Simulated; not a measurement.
# Timings for CdI2: PBE, HSE06 and more

The system is a crystal of composition CdI2. A run at the HSE06 level (3 atoms, 4×4×4 k mesh) finished in 67 s, on 4 threads of an Arm Neoverse N1. Every run below took under five minutes.

Cell: 3 atoms, space group R3m, edges of 7.624 Å, angles of 31.4°, 35.61 Å³ per atom. Single points with forces and stress, computed with an electronic-structure code. Settings: no spin polarisation.

| Method | Basis | k mesh | Gap (eV) | Pressure (GPa) | Largest force (eV/Å) | Wall time | Hardware | Notes |
| --- | --- | --- | --- | --- | --- | --- | --- | --- |
| PBE | PAW, 420 eV | 8×8×8 | 1.72 | 1.5 | 0.058 | 29 s | 2 threads, Arm Neoverse N1 | also bands on a path |
| r²SCAN | PAW, 500 eV | 8×8×8 | 2.11 | 0.8 | 0.012 | 55 s | 2 threads, Arm Neoverse N1 | also bands on a path |
| HSE06 | PAW, 420 eV | 4×4×4 | 2.59 | 0.9 | 0.101 | 67 s | 4 threads, Arm Neoverse N1 | also fields on a grid |

No ratio to PBE is drawn for r²SCAN or HSE06, since the runs differ in hardware or settings.

Starting cell: 3 atoms, space group R3m, edges of 7.543 Å, angles of 31.7°, 35.11 Å³ per atom. Relaxation of cell and atoms, computed with an electronic-structure code. Settings: plane waves to 500 eV with PAW; a 6×6×6 k mesh; no spin polarisation. r²SCAN+rVV10 took 3.1 min on 2 threads of an Arm Neoverse N1. Result: relaxed volume 35.61 Å³/atom, gap 2.08 eV.

The HSE06 run was launched with `dft run input.yaml --threads 4 --pin off --max-ram 3686MiB --backend cpu --events-out ev --progress --plain --runs-dir out`.

Each time is the wall time of a single run on a host shared with other jobs, which makes it rough. The program was a development build of December 2026, and later builds may differ in speed. Gaps are read on the k mesh, which can miss the band edges. Results belong to these settings; their convergence is not shown here.
